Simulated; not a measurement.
# The cost of calculations on C4H11Sb

C4H11Sb (SMILES CC(C)[CH2][SbH2]) has 16 atoms, and is taken here as neutral and with spin multiplicity 1. A run at the r²SCAN-D4/def2-SVP level (137 basis functions) needed 3.0 s, on 2 threads of an Arm Neoverse V2.

Neighbour distances: C–Sb 2.17 Å, C–C 1.52 to 1.53 Å, Sb–H 1.70 Å, C–H 1.09 to 1.10 Å. Single points, run with an electronic-structure code. Each run used 2 threads of an Arm Neoverse V2.

| Method | Basis | Energy (hartree) | Wall time | Notes |
| --- | --- | --- | --- | --- |
| r²SCAN-D4 | def2-SVP (137 functions) | −399.14832 | 3.0 s | no search from other starts; core potential |
| HF | STO-3G (58 functions) | −6407.40167 | 0.46 s |  |

No cost ratio is given, since the runs differ in settings.

The r²SCAN-D4/def2-SVP run was launched with `dft run input.yaml --threads 2 --pin off --max-ram 4350MiB --events-out events.jsonl --progress --plain --runs-dir runs`.

Times are wall-clock times, each measured once on a host shared with other jobs, which makes it rough. The program was a development build of December 2026, and later builds may differ in speed. Unless noted, its times include a search for a lower state from other starts. Results belong to these settings; their convergence is not shown here.
